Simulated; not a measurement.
What PBE and CCSD(T) cost for BSiHClF

BSiHClF (SMILES FB=[SiH]Cl) has 5 atoms, and is taken here as neutral and with spin multiplicity 1. A run at the CCSD(T)/def2-TZVPP level (160 basis functions) finished in 40 s, on 2 threads of an Arm Neoverse N1. Every run below took under a minute.

Neighbour distances: Si–Cl 2.11 Å, B–Si 1.96 Å, B–F 1.26 Å, Si–H 1.50 Å. Single points, run with an electronic-structure code. Settings: def2-TZVPP (160 functions). Hardware for each run: 2 threads of an Arm Neoverse N1.

Method     Energy (hartree)  Correlation energy (hartree)  HOMO–LUMO gap (eV)  Wall time  Notes
PBE-D4     −874.60705        –                             –                   2.5 s
r²SCAN-D4  −874.95631        –                             –                   5.5 s
B3LYP-D4   −875.11651        –                             –                   3.6 s
PBE0-D4    −874.66815        –                             3.84                3.6 s
ωB97M-V    −874.99382        –                             –                   12 s
CCSD(T)    −873.91505        −0.69839                      –                   40 s       12 frozen orbitals

At the same numerical settings on the same kind of machine, r²SCAN-D4 took about 2.2 times as long as PBE-D4, ωB97M-V about 4.8 times and CCSD(T) about 16 times.

The CCSD(T) run was launched with:
    dft run in.yaml --threads 2 --pin off --events-out ev --progress --plain --max-ram 4352MiB

Each time is the wall time of a single run on a shared host, where other jobs can slow it. The program was a development build of December 2026, and later builds may differ in speed. Unless noted, its times include a search for a lower state from other starts. Results belong to these settings; their convergence is not shown here.
